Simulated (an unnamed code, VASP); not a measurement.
# Ba3Sr3Ti6O18: results and run times by method

The system is an interface cell of composition Ba3Sr3Ti6O18. A run at the HSE06 level (30 atoms, 4×4×1 k mesh) needed 13 s in the unnamed code, on one NVIDIA GB200 GPU and 8 threads of an Arm Neoverse V2.

Cell: 30 atoms, edges of 3.891, 3.891 and 24.090 Å, angles of 90°. Single points with forces, populations and analysis of states, run with the unnamed code. Settings: a 4×4×1 k mesh; no spin polarisation. Each one ran with one NVIDIA GB200 GPU and 8 threads of an Arm Neoverse V2.
- r²SCAN (plane waves to 500 eV with PAW): 2.7 s; gap 2.22 eV, largest force 0.062 eV/Å
- HSE06 (plane waves to 420 eV with PAW): 13 s; gap 3.29 eV, largest force 0.258 eV/Å

No cost ratio is given, since the runs differ in settings.

The cell is the same as above. Single points with forces and stress, computed with VASP 6.6.1. Settings: no spin polarisation.
- PBEsol (plane waves to 520 eV with PAW (Ba_sv, O, Sr_sv, Ti_sv); 5×5×1 mesh): gap 1.96 eV, largest force 0.064 eV/Å
- r²SCAN (plane waves to 580 eV with PAW (Ba_sv, O, Sr_sv, Ti_sv); 4×4×1 mesh; also fields on a grid): gap 2.21 eV, largest force 0.108 eV/Å

The HSE06 run was launched with `dft run in.yaml --threads 8 --pin off --max-ram 118750MiB --runs-dir r --events-out ev --progress --plain --backend cuda --devices 0, --max-vram 170GiB`.

Times are wall-clock times, each measured once on a host shared with other jobs, which makes it rough. Other jobs may have used the GPU too. The times of the unnamed code are those of a development build of December 2026. Gaps lie between the cell's highest filled and lowest empty level on the k mesh. The results hold for the settings shown, and need not be converged.
